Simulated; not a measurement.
# The cost of calculations on Mg8Ga5Al11O32

The system is a periodic cell of composition Mg8Ga5Al11O32. A run at the HSE06 level (56 atoms, 1×1×1 k mesh) needed 71 s, on 7 threads of an Arm Neoverse V2. Every run below took under five minutes.

Cell: 56 atoms, space group P1, edges of 8.187 Å, angles of 90°, 9.80 Å³ per atom. Single point with forces, populations and analysis of states, run with an electronic-structure code. Settings: plane waves to 420 eV with PAW; a 1×1×1 k mesh; no spin polarisation. HSE06 took 71 s on 7 threads of an Arm Neoverse V2. Result: gap 6.24 eV, largest force 0.168 eV/Å.

Starting cell: 56 atoms, space group P1, edges of 8.185 Å, angles of 90°, 9.79 Å³ per atom. Relaxation of the atoms and part of the cell, computed with an electronic-structure code. Further output: populations. Settings: plane waves to 420 eV with PAW; a 1×1×1 shifted k mesh; no spin polarisation; symmetry off. PBEsol took 25 s on 7 threads of an Arm Neoverse V2. Result: relaxed volume 9.80 Å³/atom, gap 5.33 eV.

The HSE06 run was launched with `dft run in.yaml --threads 7 --pin off --max-ram 13300MiB --runs-dir r --events-out ev --progress --plain`.

Times are wall-clock times, each measured once on a shared host, where other jobs can slow it. The program was a development build of December 2026, and later builds may differ in speed. Gaps are read on the k mesh, which can miss the band edges. The 1×1×1 mesh is coarse, and a denser one would cost more. The results hold for the settings shown, and need not be converged.
